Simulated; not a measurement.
# The cost of calculations on ZrSiSe

The system is a crystal of composition ZrSiSe. A relaxation of cell and atoms at the r²SCAN level (6 atoms, 10×10×4 k mesh) finished in 2.8 min, on 1 thread of an Arm Neoverse V2. Every run below took under five minutes.

Starting cell: 6 atoms, space group P4/nmm, edges of 3.604, 3.604 and 8.661 Å, angles of 90°, 18.75 Å³ per atom. Relaxations of cell and atoms, run with an electronic-structure code. Settings: a 10×10×4 k mesh; no spin polarisation. Each one ran with 1 thread of an Arm Neoverse V2.

| Method | Basis | Relaxed volume (Å³/atom) | Gap (eV) | Wall time |
| --- | --- | --- | --- | --- |
| PBE | PAW, 420 eV | 18.84 | none | 75 s |
| r²SCAN | PAW, 500 eV | 18.82 | none | 2.8 min |

No ratio is drawn from the two times, since the runs differ in settings.

The r²SCAN run was launched with `dft run input.yaml --threads 1 --pin off --max-ram 2560MiB --backend cpu --events-out ev --progress --plain --runs-dir out`.

Times are wall-clock times, each measured once on a shared host, where other jobs can slow it. The times of the program are those of a development build of December 2026. The results hold for the settings shown, and need not be converged.
